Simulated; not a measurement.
# Timings for CoSn32O64: PBE, HSE06 and more

The system is a supercell of composition CoSn32O64 with a charge of +1 per cell. A run at the HSE06 level (97 atoms, 1×1×1 k mesh) took 31 s, on one NVIDIA H100 GPU and 4 threads of an AMD EPYC 7R13 (Zen 3), building on an earlier run.

Cell: 97 atoms, edges of 11.626, 11.626 and 13.654 Å, angles of 54°, 54° and 71.9°, 12.45 Å³ per atom. Single points with forces, computed with an electronic-structure code. Settings: a 1×1×1 k mesh; no spin polarisation. Each one ran with one NVIDIA H100 GPU and 4 threads of an AMD EPYC 7R13 (Zen 3).
- PBE (plane waves to 420 eV with PAW (an earlier set); started from an earlier run): 3.8 s; gap 1.11 eV, largest force 0.011 eV/Å
- r²SCAN (plane waves to 500 eV with PAW (an earlier set)): 5.0 s; gap 0.97 eV, largest force 0.232 eV/Å
- HSE06 (plane waves to 420 eV with PAW (an earlier set); started from an earlier run; also populations and analysis of states): 31 s; gap 1.62 eV, largest force 0.445 eV/Å

No ratio to PBE is drawn for r²SCAN or HSE06, since the runs differ in settings. The gap is 0.51 eV wider with HSE06 than with PBE. At one k point in this cell, the results of HSE06 may be off.

Each time is the wall time of a single run on a host shared with other jobs, which makes it rough. Other jobs may have used the GPU too. The times of the program are those of a development build of December 2026. Gaps lie between the cell's highest filled and lowest empty level on the k mesh. Results belong to these settings; their convergence is not shown here.
